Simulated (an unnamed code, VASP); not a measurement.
# Zn15S15Cl: results and run times by method

The system is a supercell of composition Zn15S15Cl with a charge of −1 per cell. A run at the HSE06 level (31 atoms, 1×1×1 shifted k mesh) needed 46 min in VASP, with 1 MPI rank on an Intel Xeon Platinum 8259CL (Cascade Lake).

Cell: 31 atoms, edges of 9.429 Å, angles of 109.5°, 20.81 Å³ per atom. Single points with forces and stress, computed with VASP 6.6.1. Settings: plane waves to 400 eV with PAW (Cl, S, Zn); no spin polarisation.
- PBE (1×1×1 mesh): 2.0 min with 1 MPI rank on an AMD EPYC (Zen 5); largest force 0.060 eV/Å
- HSE06 (1×1×1 shifted mesh; PRECFOCK = Fast): 46 min with 1 MPI rank on an Intel Xeon Platinum 8259CL (Cascade Lake); largest force 0.103 eV/Å

No cost ratio is given, since the runs differ in hardware and settings. The time of HSE06 includes a first step with PBE, which took 5.7 min.

The cell is the same as above. Single points with forces, computed with the unnamed code. Settings: a 1×1×1 shifted k mesh; no spin polarisation. Each one ran with 8 threads of an Arm Neoverse V1.
- PBE (plane waves to 550 eV with PAW (an earlier set)): gap 3.22 eV, largest force 0.009 eV/Å
- r²SCAN (plane waves to 500 eV with PAW (an earlier set)): gap 3.71 eV, largest force 0.172 eV/Å

Each step of the HSE06 run was launched with `mpirun -np 1 vasp_std > vasp.out`.

Times are wall-clock times, each measured once on a shared host, where other jobs can slow it. The unnamed code was a development build of December 2026. Gaps lie between the cell's highest filled and lowest empty level on the k mesh. The 1×1×1 mesh is coarse, and a denser one would cost more. Results belong to these settings; their convergence is not shown here.
